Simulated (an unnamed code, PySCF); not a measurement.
# What r²SCAN cost for C2H7OSi

C2H7OSi (SMILES CCO[SiH2+]) has 11 atoms, and is taken here with a charge of +1 and with spin multiplicity 1.

Neighbour distances include: Si–O 1.54 Å, C–O 1.43 Å, C–C 1.51 Å, Si–H 1.45 Å. Single points, run with the unnamed code. Each one ran with 2 threads of an Arm Neoverse V1.
- r²SCAN-D4 (def2-SVP, 95 functions; no search from other starts): 1.7 s; energy −444.52611 hartree
- HF (STO-3G, 31 functions): 0.12 s; energy −438.13328 hartree

No ratio is drawn from the two times, since the runs differ in settings.

Another geometry was used too. Neighbour distances include: Si–O 1.55 Å, C–O 1.43 Å, C–C 1.51 Å, Si–H 1.44 to 1.45 Å. Single point, run with PySCF 2.14.0 (with in-house routines). Settings: def2-TZVP (172 functions); density fitting. ωB97X-D3(BJ) result: energy −445.01311 hartree, HOMO–LUMO gap 10.81 eV.

The r²SCAN-D4/def2-SVP run was launched with `dft run input.yaml --threads 2 --pin off --max-ram 4350MiB --events-out events.jsonl --progress --plain --runs-dir runs`.

Each time is the wall time of a single run on a shared host, where other jobs can slow it. The unnamed code was a development build of December 2026, and later builds may differ in speed. Unless noted, its times include a search for a lower state from other starts. The results hold for the settings shown, and need not be converged.
